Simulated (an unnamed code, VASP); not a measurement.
# The cost of calculations on HgPbBr6

The system is a crystal of composition HgPbBr6. A relaxation of cell and atoms at the r²SCAN+rVV10 level (8 atoms, 4×4×4 k mesh) finished in 2.8 h in VASP, with 1 MPI rank on an Intel Xeon.

Starting cell: 8 atoms, space group R-3, edges of 7.354 Å, angles of 54.6°, 30.76 Å³ per atom. Relaxation of cell and atoms, run with VASP 6.6.1. Settings: plane waves to 550 eV with PAW (Br, Hg, Pb_d); a 4×4×4 k mesh; no spin polarisation. r²SCAN+rVV10 took 2.8 h with 1 MPI rank on an Intel Xeon. Result: relaxed volume 30.82 Å³/atom, gap 0.33 eV.

The time of r²SCAN+rVV10 includes a first relaxation with PBE, which took 31 min.

Starting cell: 8 atoms, space group R-3, edges of 7.539 Å, angles of 58.1°, 36.25 Å³ per atom. Relaxation of cell and atoms, computed with the unnamed code. Further output: fields on a grid. Settings: plane waves to 420 eV with PAW; a 4×4×4 k mesh; no spin polarisation. PBEsol result: relaxed volume 30.76 Å³/atom, gap 0.14 eV.

Each step of the r²SCAN+rVV10 run was launched with `mpirun -np 1 vasp_std > vasp.out`.

Times are wall-clock times, each measured once on a host shared with other jobs, which makes it rough. The unnamed code was a development build of December 2026. Gaps are read on the k mesh, which can miss the band edges. Results belong to these settings; their convergence is not shown here.
